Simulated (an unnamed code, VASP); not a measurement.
# How long does r²SCAN take for CsSrF3?

The system is a crystal of composition CsSrF3. A relaxation of cell and atoms at the r²SCAN+rVV10 level (10 atoms, 6×6×4 k mesh) needed 2.2 min in the unnamed code, on 4 threads of an AMD EPYC (Zen 3).

Starting cell: 10 atoms, space group P6_3/mmc, edges of 6.484, 6.484 and 6.577 Å, angles of 90°, 90° and 120°, 23.94 Å³ per atom. Relaxation of cell and atoms, computed with the unnamed code. Settings: plane waves to 500 eV with PAW; a 6×6×4 k mesh; no spin polarisation. r²SCAN+rVV10 took 2.2 min on 4 threads of an AMD EPYC (Zen 3). Result: relaxed volume 23.13 Å³/atom, gap 6.53 eV.

The cell is the same as at the start above. Single point with forces and stress, run with VASP 6.6.1. Settings: plane waves to 600 eV with PAW (Cs_sv, F, Sr_sv); a 6×6×6 k mesh; no spin polarisation; PBEsol. Result: gap 5.69 eV, pressure 0.2 GPa, largest force 0.069 eV/Å.

The r²SCAN+rVV10 run was launched with `dft run input.yaml --threads 4 --pin off --max-ram 4608MiB --backend cpu --events-out ev --progress --plain --runs-dir out`.

Each time is the wall time of a single run on a shared host, where other jobs can slow it. The times of the unnamed code are those of a development build of December 2026. Gaps are read on the k mesh, which can miss the band edges. Results belong to these settings; their convergence is not shown here.
